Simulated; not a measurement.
# What PBE and PBE0 cost for Ge22H28

Ge22H28 has 50 atoms, and is taken here as neutral and with spin multiplicity 3, which need not be its ground state. A run at the PBE0-D4/def2-TZVP level (1224 basis functions) took 94 s, on one NVIDIA H100 GPU and 11 threads of an AMD EPYC 7R13 (Zen 3). Every run below took under five minutes.

Neighbour distances: Ge–Ge 2.43 to 2.44 Å, Ge–H 1.54 to 1.55 Å. Single points, run with an electronic-structure code. Settings: def2-TZVP (1224 functions); unrestricted; no search from other starts; density fitting. Each run used one NVIDIA H100 GPU and 11 threads of an AMD EPYC 7R13 (Zen 3).

| Method | Energy (hartree) | Wall time | Notes |
| --- | --- | --- | --- |
| PBE-D4 | −45704.50865 | 44 s | started from an earlier run |
| PBE0-D4 | −45705.70866 | 94 s |  |

No cost ratio is given, since the runs differ in settings.

The PBE0-D4 run was launched with `dft run in.yaml --threads 11 --pin off --events-out ev --progress --plain --max-ram 174080MiB --backend cuda --devices 0, --max-vram 75GiB`.

Times are wall-clock times, each measured once on a host shared with other jobs, which makes it rough. The program was a development build of December 2026, and later builds may differ in speed. Results belong to these settings; their convergence is not shown here.
